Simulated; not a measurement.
# CH2AlSiSn at 2 levels of theory: results, times and hardware

CH2AlSiSn has 6 atoms, and is taken here with a charge of −1 and with spin multiplicity 1. A run at the r²SCAN-D4/def2-SVPD level (116 basis functions) needed 3.3 s, on 2 threads of an Arm Neoverse V2. Every run below took under ten seconds.

Neighbour distances include: Sn–Si 2.68 Å, Sn–C 2.03 Å, Al–Si 2.36 Å, Al–C 1.91 Å. Single points, run with an electronic-structure code. Each run used 2 threads of an Arm Neoverse V2.
- r²SCAN-D4 (def2-SVPD, 116 functions; no search from other starts; core potential): 3.3 s; energy −785.28983 hartree, HOMO–LUMO gap 2.20 eV
- HF (STO-3G, 52 functions): 0.95 s; energy −6526.11133 hartree

No ratio is drawn from the two times, since the runs differ in settings.

The r²SCAN-D4/def2-SVPD run was launched with `dft run input.yaml --threads 2 --pin off --max-ram 4350MiB --events-out events.jsonl --progress --plain --runs-dir runs`.

Times are wall-clock times, each measured once on a host shared with other jobs, which makes it rough. The times of the program are those of a development build of December 2026. Unless noted, its times include a search for a lower state from other starts. Results belong to these settings; their convergence is not shown here.
